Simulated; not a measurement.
# C4H5BClN: results and run times by method

C4H5BClN (SMILES NC1=CBC(Cl)=C1) has 12 atoms, and is taken here as neutral and with spin multiplicity 1. A run at the r²SCAN-D4/def2-SVP level (127 basis functions) needed 2.5 s, on 2 threads of an Intel Xeon Platinum 8259CL (Cascade Lake). Every run below took under ten seconds.

Neighbour distances include: C–Cl 1.71 Å, C–N 1.35 Å, C–C 1.33 to 1.48 Å, B–C 1.51 to 1.61 Å. Single points, run with an electronic-structure code. Each one ran with 2 threads of an Intel Xeon Platinum 8259CL (Cascade Lake).
- r²SCAN-D4 (def2-SVP, 127 functions; no search from other starts): 2.5 s; energy −694.71173 hartree, HOMO–LUMO gap 1.92 eV
- HF (STO-3G, 44 functions): 0.46 s; energy −685.15110 hartree

No cost ratio is given, since the runs differ in settings.

The r²SCAN-D4/def2-SVP run was launched with `dft run input.yaml --threads 2 --pin off --max-ram 5220MiB --events-out events.jsonl --progress --plain --runs-dir runs`.

Times are wall-clock times, each measured once on a host shared with other jobs, which makes it rough. The program was a development build of December 2026, and later builds may differ in speed. Unless noted, its times include a search for a lower state from other starts. Results belong to these settings; their convergence is not shown here.
